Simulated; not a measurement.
# How long does HSE06 take for AlSi24O48?

The system is a supercell of composition AlSi24O48 with a charge of +2 per cell. A run at the HSE06 level (73 atoms, 1×1×1 shifted k mesh) finished in 19 s, on one NVIDIA GB200 GPU and 8 threads of an Arm Neoverse V2. Every run below took under a minute.

Cell: 73 atoms, edges of 9.902, 9.902 and 10.886 Å, angles of 90°, 90° and 120°, 12.66 Å³ per atom. Single points with forces, populations and analysis of states, run with an electronic-structure code. Settings: a 1×1×1 shifted k mesh; spin-polarised; symmetry off. Each run used one NVIDIA GB200 GPU and 8 threads of an Arm Neoverse V2.
- r²SCAN (plane waves to 500 eV with PAW): 5.6 s; gap 1.92 eV, largest force 0.234 eV/Å, net moment 1.00 μB
- HSE06 (plane waves to 420 eV with PAW): 19 s; gap 2.44 eV, largest force 0.321 eV/Å, net moment 1.00 μB

No cost ratio is given, since the runs differ in settings.

The HSE06 run was launched with `dft run in.yaml --threads 8 --pin off --max-ram 118750MiB --runs-dir r --events-out ev --progress --plain --backend cuda --devices 0, --max-vram 170GiB`.

Times are wall-clock times, each measured once on a shared host, where other jobs can slow it. Other jobs may have used the GPU too. The times of the program are those of a development build of December 2026. With spin, its times can include a search for a lower state. Gaps lie between the cell's highest filled and lowest empty level on the k mesh. The 1×1×1 mesh is coarse, and a denser one would cost more. The results hold for the settings shown, and need not be converged.
